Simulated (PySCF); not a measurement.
# Timings for C7H5O2Re: BLYP, B3LYP and more

C7H5O2Re has 15 atoms, and is taken here with a charge of +2 and with spin multiplicity 3, which need not be its ground state. A run at the B3LYP level (183 basis functions) needed 23 s in PySCF, on 4 threads of an Arm Neoverse V2, building on an earlier run. Every run below took under a minute.

Neighbour distances: Re–C 2.06 to 2.35 Å, C–O 1.13 Å, C–C 1.41 to 1.45 Å, C–H 1.09 to 1.10 Å. Single points with forces, computed with PySCF 2.14.0. Settings: Re def2-SVP with ECP60, C def2-SVP, H def2-SVP, O def2-SVP (183 functions); unrestricted; density fitting; started from an earlier run. Hardware for each run: 4 threads of an Arm Neoverse V2.
- BLYP: 18 s; energy −497.34464 hartree
- M06-L: 34 s; energy −497.47343 hartree
- TPSS: 35 s; energy −497.57700 hartree
- B3LYP: 23 s; energy −497.49071 hartree

No ratio to BLYP is drawn for M06-L, TPSS or B3LYP, because of a start from an earlier run.

The B3LYP run was launched with `OMP_NUM_THREADS=4 python run.py`.

Times are wall-clock times, each measured once on a shared host, where other jobs can slow it. Results belong to these settings; their convergence is not shown here.
